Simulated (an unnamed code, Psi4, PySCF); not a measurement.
# Timings for C6H12S: CCSD(T) and more

C6H12S (SMILES SC1CCCCC1) has 19 atoms, and is taken here as neutral and with spin multiplicity 1. A run at the CCSD(T)/def2-TZVPP level (396 basis functions) finished in 24 s in the unnamed code, on one NVIDIA H100 GPU and 2 threads of an AMD EPYC 7R13 (Zen 3).

Neighbour distances: C–S 1.83 Å, C–C 1.52 to 1.54 Å, S–H 1.34 Å, C–H 1.09 to 1.10 Å. Single points, run with the unnamed code. Each one ran with one NVIDIA H100 GPU and 2 threads of an AMD EPYC 7R13 (Zen 3).

| Method | Basis | Energy (hartree) | Correlation energy (hartree) | HOMO–LUMO gap (eV) | Dipole (D) | Wall time | Notes |
| --- | --- | --- | --- | --- | --- | --- | --- |
| LDA | def2-TZVPP (396 functions) | −630.55936 | – | 4.98 | – | 7.0 s |  |
| BLYP-D4 | def2-TZVPP (396 functions) | −634.04105 | – | 5.00 | – | 5.5 s |  |
| B97M-V | def2-TZVPP (396 functions) | −634.06463 | – | 5.62 | – | 6.0 s |  |
| r²SCAN-D4 | def2-TZVPP (396 functions) | −633.98366 | – | 5.68 | 1.94 | 7.0 s | also forces |
| BHLYP-D4 | def2-TZVPP (396 functions) | −634.01848 | – | 9.13 | – | 7.5 s |  |
| HSE06-D4 | def2-TZVPP (396 functions) | −633.71936 | – | 6.45 | – | 7.5 s |  |
| PBE0-D4 | def2-TZVPP (396 functions) | −633.74304 | – | 7.23 | – | 7.0 s |  |
| B2PLYP | def2-TZVPP (396 functions) | −633.79711 | – | – | – | 8.0 s | 11 frozen orbitals |
| MP2 | def2-QZVPP (772 functions) | −633.13681 | −1.29714 | – | – | 11 s | 11 frozen orbitals |
| RPA@PBE | def2-TZVPP (396 functions) | −633.77947 | −2.03110 | – | – | 7.5 s | 11 frozen orbitals |
| CCSD(T) | def2-TZVPP (396 functions) | −633.16226 | −1.34448 | – | – | 24 s | 11 frozen orbitals |

No ratio to LDA/def2-TZVPP is drawn for the higher levels, because of different settings or a GPU on a shared host.

Another geometry was used too. Neighbour distances: C–S 1.82 Å, C–C 1.52 Å, S–H 1.34 Å, C–H 1.09 to 1.10 Å. Single points, run with Psi4 1.11. Settings: def2-SVP (162 functions).

| Method | Energy (hartree) | Correlation energy (hartree) | HOMO–LUMO gap (eV) | Dipole (D) | Hardware | Notes |
| --- | --- | --- | --- | --- | --- | --- |
| PBE | −633.26508 | – | 5.35 | 1.71 | 1 thread, Intel Xeon Platinum 8175M (Skylake) | also forces |
| r²SCAN | −633.59693 | – | 6.00 | 1.85 | 1 thread, Intel Xeon 6975P-C (Granite Rapids) |  |
| HF | −631.44356 | – | 13.86 | 1.86 | 1 thread, Intel Xeon Platinum 8175M (Skylake) | also forces |
| CAM-B3LYP | −633.63544 | – | 9.99 | 1.69 | 1 thread, Intel Xeon Platinum 8175M (Skylake) | also forces |
| DSD-PBEP86 | −632.91335 | – | – | – | 1 thread, Intel Xeon 6975P-C (Granite Rapids) | 11 frozen orbitals; density fitting for correlation |
| MP2 | −632.43011 | −0.98655 | – | – | 1 thread, Intel Xeon Platinum 8175M (Skylake) | 11 frozen orbitals |

Neighbour distances: C–S 1.82 Å, C–C 1.52 Å, S–H 1.34 Å, C–H 1.09 to 1.10 Å. NMR calculations, computed with PySCF 2.14.0 (with in-house routines). Settings: pcSseg-2 (427 functions); density fitting. Hardware for each run: 2 threads of an Intel Xeon at 2.5 GHz.

| Method | Mean C shielding (ppm) | Mean H shielding (ppm) | HOMO–LUMO gap (eV) |
| --- | --- | --- | --- |
| KT3 | 145.7 | 29.88 | 4.90 |
| ωB97X-D | 150.7 | 30.04 | 10.56 |

The CCSD(T)/def2-TZVPP run was launched with `dft run in.yaml --threads 2 --pin off --events-out ev --progress --plain --max-ram 32768MiB --backend cuda --devices 0, --max-vram 18GiB`.

Each time is the wall time of a single run on a shared host, where other jobs can slow it. Other jobs may have used the GPU too. The unnamed code was a development build of December 2026, and later builds may differ in speed. Unless noted, its times include a search for a lower state from other starts. The results hold for the settings shown, and need not be converged.
